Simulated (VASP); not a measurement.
Timings for TiCl2: PBE and r²SCAN

The system is a crystal of composition TiCl2. A run at the r²SCAN+U level (12 atoms, 3×3×3 k mesh) finished in 35 min in VASP, with 1 MPI rank on an Intel Xeon Platinum 8488C (Sapphire Rapids).

Cell: 6 atoms, space group Pnnm, edges of 6.620, 5.956 and 3.479 Å, angles of 90°, 22.86 Å³ per atom. Single point with forces, stress and populations, computed with VASP 6.6.1. Settings: plane waves to 500 eV with PAW (Cl, Ti_sv); a 3×3×5 k mesh; noncollinear spin. PBE+SOC took 17 min with 1 MPI rank on an AMD EPYC (Zen 3). Result: pressure 2.1 GPa, largest force 1.174 eV/Å.

The forces show that the atoms are well away from equilibrium.

Another cell: 12 atoms, space group Pnnm, edges of 8.999, 7.553 and 6.979 Å, angles of 76.4°, 54.7° and 48.9°, 23.62 Å³ per atom. Single point with forces, stress, populations and fields on a grid, computed with VASP 6.6.1. Settings: plane waves to 550 eV with PAW (Cl, Ti_sv); a 3×3×3 k mesh; spin-polarised. r²SCAN+U (U = 4.3 eV on Ti) took 35 min with 1 MPI rank on an Intel Xeon Platinum 8488C (Sapphire Rapids). Result: gap 3.44 eV, pressure 7.6 GPa, largest force 1.999 eV/Å.

The forces show that the atoms are well away from equilibrium. The time of r²SCAN+U includes a first step with PBE, which took 15 min.

Each step of the r²SCAN+U run was launched with:
    mpirun -np 1 vasp_std > vasp.out

Each time is the wall time of a single run on a host shared with other jobs, which makes it rough. Gaps are read on the k mesh, which can miss the band edges. Results belong to these settings; their convergence is not shown here.
